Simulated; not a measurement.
The cost of calculations on C4H3NO2S

C4H3NO2S (SMILES O=COc1cncs1) has 11 atoms, and is taken here as neutral and with spin multiplicity 1. A run at the r²SCAN-D4/def2-SVP level (131 basis functions) needed 1.8 s, on 4 threads of an Arm Neoverse V1.

Neighbour distances include: C–S 1.74 Å, C–O 1.19 to 1.37 Å, C–N 1.28 to 1.35 Å, C–C 1.36 Å. Single points, computed with an electronic-structure code. Hardware for each run: 4 threads of an Arm Neoverse V1.

Method     Basis                     Energy (hartree)  Wall time  Notes
r²SCAN-D4  def2-SVP (131 functions)  −756.99290        1.8 s      no search from other starts
HF         STO-3G (47 functions)     −745.91688        0.18 s

No ratio is drawn from the two times, since the runs differ in settings.

The r²SCAN-D4/def2-SVP run was launched with:
    dft run input.yaml --threads 4 --pin off --max-ram 7830MiB --events-out events.jsonl --progress --plain --runs-dir runs

Times are wall-clock times, each measured once on a shared host, where other jobs can slow it. The times of the program are those of a development build of December 2026. Unless noted, its times include a search for a lower state from other starts. The results hold for the settings shown, and need not be converged.
